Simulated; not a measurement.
CH3Si3: results and run times by method

CH3Si3 (SMILES C1[Si]2=[Si-][SiH]12) has 7 atoms, and is taken here with a charge of −1 and with spin multiplicity 1. A run at the CCSD(T)/def2-SVPD level (116 basis functions) needed 15 s, on 2 threads of an Arm Neoverse N1. Every run below took under a minute.

Neighbour distances: Si–Si 2.29 to 2.47 Å, Si–C 1.88 to 2.00 Å, Si–H 1.53 Å, C–H 1.10 Å. Single points, run with an electronic-structure code. Each run used 2 threads of an Arm Neoverse N1.

Method   Basis                        Energy (hartree)  Correlation energy (hartree)  HOMO–LUMO gap (eV)  Wall time  Notes
PBE0     def2-TZVPD (193 functions)   −908.00337        –                             3.25                11 s       also forces
MP2      def2-TZVPPD (232 functions)  −906.91716        −0.53606                      –                   14 s       16 frozen orbitals
CCSD(T)  def2-SVPD (116 functions)    −906.56292        −0.52183                      –                   15 s       16 frozen orbitals

No ratio to PBE0/def2-TZVPD is drawn for MP2/def2-TZVPPD or CCSD(T)/def2-SVPD, since the runs differ in settings.

The CCSD(T)/def2-SVPD run was launched with:
    dft run input.yaml --threads 2 --pin off --max-ram 4350MiB --events-out events.jsonl --progress --plain --runs-dir runs

Each time is the wall time of a single run on a host shared with other jobs, which makes it rough. The times of the program are those of a development build of December 2026. Unless noted, its times include a search for a lower state from other starts. Results belong to these settings; their convergence is not shown here.
